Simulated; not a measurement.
# Timings for Li3ZrO: PBE and r²SCAN

The system is a crystal of composition Li3ZrO. A run at the r²SCAN level (10 atoms, 10×10×2 k mesh) needed 60 s, on 1 thread of an Intel Xeon at 2.5 GHz (Skylake/Cascade Lake). Every run below took under ten minutes.

Cell: 10 atoms, space group P4/nmm, edges of 3.227, 3.227 and 15.063 Å, angles of 90°, 15.69 Å³ per atom. Single points with forces and stress, run with an electronic-structure code. Settings: a 10×10×2 k mesh; no spin polarisation. Each run used 1 thread of an Intel Xeon at 2.5 GHz (Skylake/Cascade Lake).

| Method | Basis | Gap (eV) | Pressure (GPa) | Largest force (eV/Å) | Wall time | Notes |
| --- | --- | --- | --- | --- | --- | --- |
| PBE | PAW, 420 eV | none | 0.0 | 0.002 | 9.2 min | also bands on a path, DOS, Bader charges and populations |
| r²SCAN | PAW, 500 eV | none | −0.5 | 0.157 | 60 s |  |

No cost ratio is given, since the runs differ in settings.

The r²SCAN run was launched with `dft run input.yaml --threads 1 --pin off --max-ram 2560MiB --backend cpu --events-out ev --progress --plain --runs-dir out`.

Times are wall-clock times, each measured once on a shared host, where other jobs can slow it. The times of the program are those of a development build of December 2026. Results belong to these settings; their convergence is not shown here.
